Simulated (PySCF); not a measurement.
# How long does PBE0 take for C4H9As2N?

C4H9As2N (SMILES N#CCC([AsH2])C[AsH2]) has 16 atoms, and is taken here as neutral and with spin multiplicity 1. An NMR calculation at the PBE0/pcSseg-1 level (212 basis functions) took 41 s in PySCF, on 1 thread of an Arm Neoverse V1. Every run below took under a minute.

Neighbour distances include: C–As 2.00 Å, C–N 1.16 Å, C–C 1.46 to 1.54 Å, As–H 1.52 to 1.53 Å. NMR calculations, run with PySCF 2.14.0 (with in-house routines). Settings: pcSseg-1 (212 functions); density fitting. Each run used 1 thread of an Arm Neoverse V1.
- CAM-B3LYP: 54 s; mean C shielding 131.4 ppm, mean H shielding 28.72 ppm, HOMO–LUMO gap 9.20 eV
- PBE0 (continuum solvent, chloroform; also field gradients): 41 s; mean C shielding 132.2 ppm, mean H shielding 28.45 ppm, HOMO–LUMO gap 7.01 eV

No ratio is drawn from the two times, since the runs differ in settings.

Each time is the wall time of a single run on a host shared with other jobs, which makes it rough. Results belong to these settings; their convergence is not shown here.
